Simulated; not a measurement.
What PBE and B3LYP cost for TiH2OCl4

TiH2OCl4 has 8 atoms, and is taken here as neutral and with spin multiplicity 1. A geometry optimisation at the B3LYP/def2-SVP level (127 basis functions) took 1.8 min, on 4 threads of an Arm Neoverse V2. Every run below took under five minutes.

Neighbour distances at the start: Ti–Cl 2.18 Å, Ti–O 1.86 Å, Cl–H 1.33 Å, O–H 0.97 Å. No bond of normal length joins TiHOCl3 and HCl, which come within 2.21 Å. Geometry optimisation, computed with an electronic-structure code. Settings: def2-SVP (127 functions). B3LYP took 1.8 min on 4 threads of an Arm Neoverse V2. Result: energy −2766.28610 hartree, dipole 1.84 D.

Neighbour distances at the start: Ti–Cl 2.18 Å, Ti–O 1.87 Å, Cl–H 1.34 Å, O–H 0.98 Å. No bond of normal length joins TiHOCl3 and HCl, which come within 2.20 Å. Geometry optimisation, run with an electronic-structure code. Settings: def2-SVP (127 functions). PBE-D4 took 16 s on 4 threads of an Arm Neoverse V1. Result: energy −2765.18698 hartree, dipole 3.20 D.

The B3LYP run was launched with:
    dft run input.yaml --threads 4 --pin off --max-ram 5120MiB --backend cpu --events-out ev --progress --plain --runs-dir out

Each time is the wall time of a single run on a host shared with other jobs, which makes it rough. The times of the program are those of a development build of December 2026. Unless noted, its times include a search for a lower state from other starts. The results hold for the settings shown, and need not be converged.
